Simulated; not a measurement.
# What PBEsol and r²SCAN cost for RbBr

The system is a crystal of composition RbBr. A relaxation of cell and atoms at the r²SCAN+rVV10 level (8 atoms, 6×6×2 k mesh) finished in 72 s, on 4 threads of an Arm Neoverse V2. Every run below took under five minutes.

Starting cell: 8 atoms, space group P6_3mc, edges of 5.754, 5.754 and 13.508 Å, angles of 90°, 90° and 120°, 48.41 Å³ per atom. Relaxation of cell and atoms, computed with an electronic-structure code. Settings: plane waves to 500 eV with PAW; a 6×6×2 k mesh; no spin polarisation. r²SCAN+rVV10 took 72 s on 4 threads of an Arm Neoverse V2. Result: relaxed volume 47.96 Å³/atom, gap 4.36 eV.

Starting cell: 8 atoms, space group P6_3mc, edges of 5.238, 5.238 and 17.106 Å, angles of 90°, 90° and 120°, 50.80 Å³ per atom. Relaxation of cell and atoms, run with an electronic-structure code. Further output: fields on a grid. Settings: plane waves to 420 eV with PAW; a 6×6×2 k mesh; no spin polarisation. PBEsol took 60 s on 4 threads of an Arm Neoverse V2. Result: relaxed volume 48.41 Å³/atom, gap 3.96 eV.

The r²SCAN+rVV10 run was launched with `dft run input.yaml --threads 4 --pin off --max-ram 4608MiB --backend cpu --events-out ev --progress --plain --runs-dir out`.

Times are wall-clock times, each measured once on a host shared with other jobs, which makes it rough. The program was a development build of December 2026, and later builds may differ in speed. Gaps are read on the k mesh, which can miss the band edges. Results belong to these settings; their convergence is not shown here.
